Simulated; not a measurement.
# B5SiH7 at 9 levels of theory: results, times and hardware

B5SiH7 has 13 atoms, and is taken here with a charge of −2 and with spin multiplicity 1. A run at the CCSD(T)/def2-SVPD level (180 basis functions) needed 40 s, on 4 threads of an Arm Neoverse V1, building on an earlier run.

Neighbour distances: B–Si 1.97 Å, B–B 1.69 to 1.82 Å, Si–H 1.54 to 1.55 Å, B–H 1.22 to 1.23 Å. Single points, run with an electronic-structure code. Settings: no search from other starts. Each one ran with 4 threads of an Arm Neoverse V1.

| Method | Basis | Energy (hartree) | Correlation energy (hartree) | HOMO–LUMO gap (eV) | Wall time | Notes |
| --- | --- | --- | --- | --- | --- | --- |
| PBE-D4 | def2-TZVPD (291 functions) | −417.56791 | – | 1.33 | 5.5 s | started from an earlier run; also forces |
| revPBE-D4 | def2-TZVPD (291 functions) | −417.86861 | – | 1.22 | 4.5 s | started from an earlier run |
| r²SCAN-D4 | def2-TZVPD (291 functions) | −417.80708 | – | 1.96 | 9.0 s | started from an earlier run |
| HF | STO-3G (41 functions) | −411.06063 | – | 13.94 | 0.15 s |  |
| PBE0-D4 | def2-TZVPD (291 functions) | −417.62468 | – | 2.55 | 6.5 s | started from an earlier run |
| ωB97X-V | def2-TZVPD (291 functions) | −417.83515 | – | 5.59 | 17 s | started from an earlier run |
| PBE-QIDH | def2-TZVPD (291 functions) | −417.49307 | – | – | 12 s | 10 frozen orbitals; started from an earlier run |
| MP2 | def2-TZVPD (291 functions) | −416.99985 | −0.72739 | – | 6.5 s | 10 frozen orbitals; started from an earlier run |
| CCSD(T) | def2-SVPD (180 functions) | −416.77912 | −0.72962 | – | 40 s | 10 frozen orbitals; started from an earlier run |

No ratio to PBE-D4/def2-TZVPD is drawn for the higher levels, since the runs differ in settings. The highest filled level lies above zero in at least one run, where the extra charge is then held only by the finite basis.

The CCSD(T)/def2-SVPD run was launched with `dft run in.yaml --threads 4 --pin off --events-out ev --progress --plain --max-ram 4787MiB`.

Times are wall-clock times, each measured once on a shared host, where other jobs can slow it. The times of the program are those of a development build of December 2026. Results belong to these settings; their convergence is not shown here.
